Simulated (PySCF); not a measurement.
# How long does PBE0 take for C5H3FN2O?

C5H3FN2O (SMILES O=Cc1nccc(F)n1) has 12 atoms, and is taken here as neutral and with spin multiplicity 1. A run at the PBE0/def2-SVP level (141 basis functions) took 7.1 s in PySCF, on 1 thread of an Intel Xeon Platinum 8488C (Sapphire Rapids). Every run below took under a minute.

Neighbour distances include: C–F 1.33 Å, C–O 1.20 Å, C–N 1.31 to 1.33 Å, C–C 1.39 to 1.49 Å. NMR calculation, run with PySCF 2.14.0 (with in-house routines). Settings: pcSseg-1 (168 functions); density fitting; continuum solvent, dichloromethane. WP04 took 18 s on 1 thread of an Intel Xeon Platinum 8488C (Sapphire Rapids). Result: mean C shielding 7.9 ppm, mean H shielding 23.12 ppm, HOMO–LUMO gap 4.41 eV.

The geometry is the same as above. Single point, computed with PySCF 2.14.0 (with in-house routines). Settings: def2-SVP (141 functions); density fitting; continuum solvent, dichloromethane. PBE0 took 7.1 s on 1 thread of an Intel Xeon Platinum 8488C (Sapphire Rapids). Result: energy −476.02487 hartree, HOMO–LUMO gap 5.39 eV, dipole 4.67 D.

Each time is the wall time of a single run on a host shared with other jobs, which makes it rough. The results hold for the settings shown, and need not be converged.
